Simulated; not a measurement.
# What PBE and HSE06 cost for EuS

The system is a crystal of composition EuS. A run at the HSE06 level (2 atoms, 6×6×4 k mesh) took 57 s, on 2 threads of an Arm Neoverse V2, building on an earlier run. Every run below took under a minute.

Cell: 2 atoms, space group P-6m2, edges of 4.091, 4.091 and 3.747 Å, angles of 90°, 90° and 120°, 27.16 Å³ per atom. Single points with forces, stress and populations, computed with an electronic-structure code. Settings: plane waves to 420 eV with PAW. Each one ran with 2 threads of an Arm Neoverse V2.
- PBE+U (8×8×6 mesh; U = 6 eV on Eu; no spin polarisation): 6.6 s; no gap, pressure −4.2 GPa
- HSE06 (6×6×4 mesh; spin-polarised; started from an earlier run; also fields on a grid): 57 s; gap 1.45 eV, pressure −0.4 GPa, net moment 7.00 μB

No cost ratio is given, since the runs differ in settings.

The HSE06 run was launched with `dft run input.yaml --threads 2 --pin off --max-ram 2662MiB --backend cpu --events-out ev --progress --plain --runs-dir out`.

Each time is the wall time of a single run on a host shared with other jobs, which makes it rough. The program was a development build of December 2026, and later builds may differ in speed. With spin, its times can include a search for a lower state. Gaps are read on the k mesh, which can miss the band edges. The results hold for the settings shown, and need not be converged.
